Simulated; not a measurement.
# Mg2Al2 at 6 levels of theory: results, times and hardware

Mg2Al2 has 4 atoms, and is taken here as neutral and with spin multiplicity 1. A run at the CCSD(T)/def2-TZVPP level (148 basis functions) needed 64 s, on 2 threads of an Intel Xeon Platinum 8488C (Sapphire Rapids), building on an earlier run. Every run below took under five minutes.

Neighbour distances: Al–Al 2.38 Å, Mg–Al 2.93 Å. Single points, computed with an electronic-structure code. Settings: no search from other starts; started from an earlier run. Each run used 2 threads of an Intel Xeon Platinum 8488C (Sapphire Rapids).

| Method | Basis | Energy (hartree) | Correlation energy (hartree) | HOMO–LUMO gap (eV) | Dipole (D) | Wall time | Notes |
| --- | --- | --- | --- | --- | --- | --- | --- |
| PBE-D4 | def2-TZVP (138 functions) | −884.46425 | – | 0.27 | 0.02 | 2.6 s | also forces |
| r²SCAN-D4 | def2-TZVP (138 functions) | −884.84845 | – | 0.43 | – | 4.0 s |  |
| LC-ωPBE | def2-TZVP (138 functions) | −884.57679 | – | 4.97 | – | 7.0 s |  |
| PBE0-D4 | def2-TZVP (138 functions) | −884.52868 | – | 1.54 | – | 3.8 s |  |
| PBE-QIDH | def2-TZVP (138 functions) | −884.26394 | – | – | – | 5.5 s | 12 frozen orbitals |
| CCSD(T) | def2-TZVPP (148 functions) | −883.56758 | −0.61028 | – | – | 64 s | 12 frozen orbitals |

No ratio to PBE-D4/def2-TZVP is drawn for the higher levels, since the runs differ in settings.

The CCSD(T)/def2-TZVPP run was launched with `dft run in.yaml --threads 2 --pin off --events-out ev --progress --plain --max-ram 4352MiB`.

Each time is the wall time of a single run on a host shared with other jobs, which makes it rough. The times of the program are those of a development build of December 2026. Results belong to these settings; their convergence is not shown here.
